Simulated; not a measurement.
What PBE and CCSD(T) cost for C12H10S

C12H10S (SMILES c1ccc(Sc2ccccc2)cc1) has 23 atoms, and is taken here as neutral and with spin multiplicity 1. A run at the CCSD(T)/def2-TZVPP level (554 basis functions) took 2.7 min, on one NVIDIA H100 GPU and 4 threads of an AMD EPYC 7R13 (Zen 3). Every run below took under five minutes.

Neighbour distances: C–S 1.76 Å, C–C 1.38 to 1.39 Å, C–H 1.08 Å. Single points, run with an electronic-structure code. Each one ran with one NVIDIA H100 GPU and 4 threads of an AMD EPYC 7R13 (Zen 3).

Method     Basis                        Energy (hartree)  Correlation energy (hartree)  HOMO–LUMO gap (eV)  Dipole (D)  Wall time  Notes
PBE-D4     def2-TZVPP (554 functions)   −860.92380        –                             3.44                1.37        6.0 s      also forces
r²SCAN-D4  def2-TZVPP (554 functions)   −861.38156        –                             3.76                1.45        8.5 s      also forces
B3LYP-D4   def2-TZVPP (554 functions)   −861.74031        –                             4.89                1.42        9.0 s      also forces
PBE0-D4    def2-TZVPP (554 functions)   −860.99737        –                             5.26                –           6.5 s
ωB97X-V    def2-TZVPP (554 functions)   −861.47465        –                             9.38                –           11 s
B2PLYP     def2-TZVPP (554 functions)   −861.13122        –                             –                   –           11 s       17 frozen orbitals
MP2        def2-QZVPP (1054 functions)  −860.16730        −2.19404                      –                   –           18 s       17 frozen orbitals
CCSD(T)    def2-TZVPP (554 functions)   −860.16183        −2.21845                      –                   –           2.7 min    17 frozen orbitals

No ratio to PBE-D4/def2-TZVPP is drawn for the higher levels, because of different settings or a GPU on a shared host.

The CCSD(T)/def2-TZVPP run was launched with:
    dft run in.yaml --threads 4 --pin off --events-out ev --progress --plain --max-ram 66560MiB --backend cuda --devices 0, --max-vram 37GiB

Times are wall-clock times, each measured once on a shared host, where other jobs can slow it. Other jobs may have used the GPU too. The times of the program are those of a development build of December 2026. Unless noted, its times include a search for a lower state from other starts. Results belong to these settings; their convergence is not shown here.
